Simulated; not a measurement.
How long does RPA@PBE take for Tl3?

Tl3 has 3 atoms, and is taken here as neutral and with spin multiplicity 2. A run at the RPA@PBE/def2-TZVP level (150 basis functions) needed 8.0 s, on 4 threads of an Arm Neoverse V2, building on an earlier run. Every run below took under a minute.

Neighbour distances: Tl–Tl 3.15 to 3.62 Å. Single points, computed with an electronic-structure code. Settings: def2-TZVP (150 functions); unrestricted; no search from other starts; core potential; started from an earlier run. Hardware for each run: 4 threads of an Arm Neoverse V2.

Method        Energy (hartree)  Correlation energy (hartree)  Dipole (D)  Wall time  Notes
PBE-D4        −517.70379        –                             –           6.5 s
revPBE-D4     −517.84951        –                             –           6.5 s
r²SCAN-D4     −517.82506        –                             –           18 s
CAM-B3LYP-D4  −517.46880        –                             –           13 s
PBE0-D4       −517.58479        –                             0.83        9.5 s      also forces
r²SCANh-D4    −517.75261        –                             –           23 s
PBE-QIDH      −516.89477        –                             –           11 s       12 frozen orbitals
MP2           −515.66018        −1.08310                      –           11 s       12 frozen orbitals
RPA@PBE       −515.88464        −1.36548                      –           8.0 s      12 frozen orbitals

No ratio to PBE-D4 is drawn for the higher levels, because of different settings or a start from an earlier run. ⟨S²⟩ of the unrestricted determinant reaches 1.77, against 0.75 for a pure spin state.

The RPA@PBE run was launched with:
    dft run in.yaml --threads 4 --pin off --events-out ev --progress --plain --max-ram 3916MiB

Times are wall-clock times, each measured once on a shared host, where other jobs can slow it. The times of the program are those of a development build of December 2026. The results hold for the settings shown, and need not be converged.
